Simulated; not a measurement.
# CH6FGeNSi at 8 levels of theory: results, times and hardware

CH6FGeNSi (SMILES N[SiH]1[GeH2][CH]1F) has 11 atoms, and is taken here as neutral and with spin multiplicity 1. A run at the CCSD(T)/def2-TZVPP level (267 basis functions) took 6.6 min, on 4 threads of an Arm Neoverse V1. Every run below took under ten minutes.

Neighbour distances include: Ge–Si 2.34 Å, Ge–C 2.04 Å, Si–N 1.71 Å, Si–C 1.86 Å. Single points, computed with an electronic-structure code. Each run used 4 threads of an Arm Neoverse V1.

| Method | Basis | Energy (hartree) | Correlation energy (hartree) | HOMO–LUMO gap (eV) | Dipole (D) | Wall time | Notes |
| --- | --- | --- | --- | --- | --- | --- | --- |
| PBE-D4 | def2-TZVPP (267 functions) | −2562.20164 | – | 4.16 | 3.12 | 3.6 s | also forces |
| r²SCAN-D4 | def2-TZVPP (267 functions) | −2562.74378 | – | 4.65 | 3.22 | 7.5 s | also forces |
| B3LYP-D4 | def2-TZVPP (267 functions) | −2562.95496 | – | 5.67 | 3.29 | 7.5 s | also forces |
| PBE0-D4 | def2-TZVPP (267 functions) | −2562.28833 | – | 6.06 | – | 4.7 s |  |
| ωB97X-V | def2-TZVPP (267 functions) | −2562.57023 | – | 10.25 | – | 12 s |  |
| B2PLYP | def2-TZVPP (267 functions) | −2562.24467 | – | – | – | 9.0 s | 17 frozen orbitals |
| MP2 | def2-QZVPP (510 functions) | −2560.99071 | −1.33043 | – | – | 37 s | 17 frozen orbitals |
| CCSD(T) | def2-TZVPP (267 functions) | −2560.68045 | −1.08009 | – | – | 6.6 min | 17 frozen orbitals |

At the same numerical settings on the same kind of machine, r²SCAN-D4/def2-TZVPP took about 2.1 times as long as PBE-D4/def2-TZVPP, and B3LYP-D4/def2-TZVPP about 2.1 times. No ratio to PBE-D4/def2-TZVPP is drawn for the other higher levels, since the runs differ in settings.

The CCSD(T)/def2-TZVPP run was launched with `dft run in.yaml --threads 4 --pin off --events-out ev --progress --plain --max-ram 10444MiB`.

Each time is the wall time of a single run on a host shared with other jobs, which makes it rough. The times of the program are those of a development build of December 2026. Unless noted, its times include a search for a lower state from other starts. Results belong to these settings; their convergence is not shown here.
